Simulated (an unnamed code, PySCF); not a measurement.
# How long does HSE06 take for C4H2F2O2?

C4H2F2O2 (SMILES FC1=C(F)OC=CO1) has 10 atoms, and is taken here as neutral and with spin multiplicity 1. An NMR calculation at the HSE06/6-31++G** level (156 basis functions) finished in 29 s in PySCF, on 1 thread of an Arm Neoverse V1.

Neighbour distances: C–F 1.33 Å, C–O 1.38 to 1.39 Å, C–C 1.32 to 1.33 Å, C–H 1.07 Å. Single points, computed with the unnamed code. Each one ran with 2 threads of an Intel Xeon at 2.7 GHz.

| Method | Basis | Energy (hartree) | Notes |
| --- | --- | --- | --- |
| r²SCAN-D4 | def2-SVP (122 functions) | −503.03833 | no search from other starts |
| HF | STO-3G (42 functions) | −494.47229 |  |

Neighbour distances: C–F 1.33 Å, C–O 1.38 to 1.39 Å, C–C 1.32 to 1.33 Å, C–H 1.07 Å. NMR calculation, computed with PySCF 2.14.0 (with in-house routines). Settings: 6-31++G** (156 functions); density fitting. HSE06 took 29 s on 1 thread of an Arm Neoverse V1. Result: mean C shielding 64.0 ppm, mean H shielding 26.02 ppm, HOMO–LUMO gap 4.87 eV.

The r²SCAN-D4/def2-SVP run was launched with `dft run input.yaml --threads 2 --pin off --max-ram 4350MiB --events-out events.jsonl --progress --plain --runs-dir runs`.

Times are wall-clock times, each measured once on a shared host, where other jobs can slow it. The unnamed code was a development build of December 2026. Results belong to these settings; their convergence is not shown here.
